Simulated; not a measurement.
# How long does r²SCAN take for InSi2H3Cl?

InSi2H3Cl (SMILES [H].[SiH][SiH][Cl]->[In]) has 7 atoms, and is taken here as neutral and with spin multiplicity 2. A run at the r²SCAN-D4/def2-SVP level (95 basis functions) needed 2.2 s, on 2 threads of an Intel Xeon 6975P-C (Granite Rapids). Every run below took under ten seconds.

Neighbour distances: In–Cl 2.77 Å, Si–Cl 2.14 Å, Si–Si 2.23 Å, Si–H 1.47 to 1.52 Å. No bond of normal length joins InSi2H2Cl and H, which come within 2.32 Å. Single points, run with an electronic-structure code. Settings: unrestricted. Hardware for each run: 2 threads of an Intel Xeon 6975P-C (Granite Rapids).
- r²SCAN-D4 (def2-SVP, 95 functions; no search from other starts; core potential): 2.2 s; energy −1230.73113 hartree
- HF (STO-3G, 57 functions): 2.5 s; energy −6710.22523 hartree

No cost ratio is given, since the runs differ in settings. ⟨S²⟩ of the unrestricted determinant reaches 1.30, against 0.75 for a pure spin state.

The r²SCAN-D4/def2-SVP run was launched with `dft run input.yaml --threads 2 --pin off --max-ram 4350MiB --events-out events.jsonl --progress --plain --runs-dir runs`.

Times are wall-clock times, each measured once on a host shared with other jobs, which makes it rough. The program was a development build of December 2026, and later builds may differ in speed. Unless noted, its times include a search for a lower state from other starts. The results hold for the settings shown, and need not be converged.
